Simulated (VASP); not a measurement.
# Tl2SbBr2Cl at 2 levels of theory: results, times and hardware

The system is a crystal of composition Tl2SbBr2Cl. A run at the r²SCAN level (6 atoms, 6×4×8 k mesh) needed 21 min in VASP, with 1 MPI rank on an AMD EPYC (Zen 5).

Cell: 6 atoms, space group Pmm2, edges of 5.137, 11.440 and 4.115 Å, angles of 90°, 40.30 Å³ per atom. Single points with forces and stress, computed with VASP 6.6.1. Settings: a 6×4×8 k mesh; no spin polarisation. Each run used 1 MPI rank on an AMD EPYC (Zen 5).

| Method | Basis | Gap (eV) | Pressure (GPa) | Largest force (eV/Å) | Wall time |
| --- | --- | --- | --- | --- | --- |
| PBE | PAW (Br, Cl, Sb, Tl_d), 500 eV | none | −0.1 | 0.011 | 5.3 min |
| r²SCAN | PAW (Br, Cl, Sb, Tl_d), 550 eV | none | −0.7 | 0.158 | 21 min |

No ratio is drawn from the two times, since the runs differ in settings. The time of r²SCAN includes a first step with PBE, which took 5.6 min.

Each step of the r²SCAN run was launched with `mpirun -np 1 vasp_std > vasp.out`.

Each time is the wall time of a single run on a host shared with other jobs, which makes it rough. The results hold for the settings shown, and need not be converged.
